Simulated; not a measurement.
# What PBE and HSE06 cost for Ni3H4

Ni3H4 has 7 atoms, and is taken here as neutral and with spin multiplicity 1. A run at the HSE06-D4/def2-TZVP level (159 basis functions) finished in 6.0 s, on 2 threads of an Arm Neoverse V2, building on an earlier run.

Neighbour distances: Ni–Ni 2.16 to 2.29 Å, Ni–H 1.48 to 1.65 Å. Single points, computed with an electronic-structure code. Settings: def2-TZVP (159 functions); no search from other starts; started from an earlier run. Each run used 2 threads of an Arm Neoverse V2.

| Method | Energy (hartree) | HOMO–LUMO gap (eV) | Dipole (D) | Wall time | Notes |
| --- | --- | --- | --- | --- | --- |
| PBE-D4 | −4526.69356 | 0.27 | 2.13 | 4.5 s | also forces |
| r²SCAN-D4 | −4527.31992 | 0.55 | – | 12 s |  |
| HSE06-D4 | −4526.53941 | 2.08 | – | 6.0 s |  |
| PBE0-D4 | −4526.55292 | 2.86 | – | 8.5 s |  |
| r²SCANh-D4 | −4527.20535 | 1.53 | – | 12 s |  |

No ratio to PBE-D4 is drawn for the higher levels, since the runs differ in settings.

The HSE06-D4 run was launched with `dft run in.yaml --threads 2 --pin off --events-out ev --progress --plain --max-ram 4352MiB`.

Each time is the wall time of a single run on a shared host, where other jobs can slow it. The program was a development build of December 2026, and later builds may differ in speed. Results belong to these settings; their convergence is not shown here.
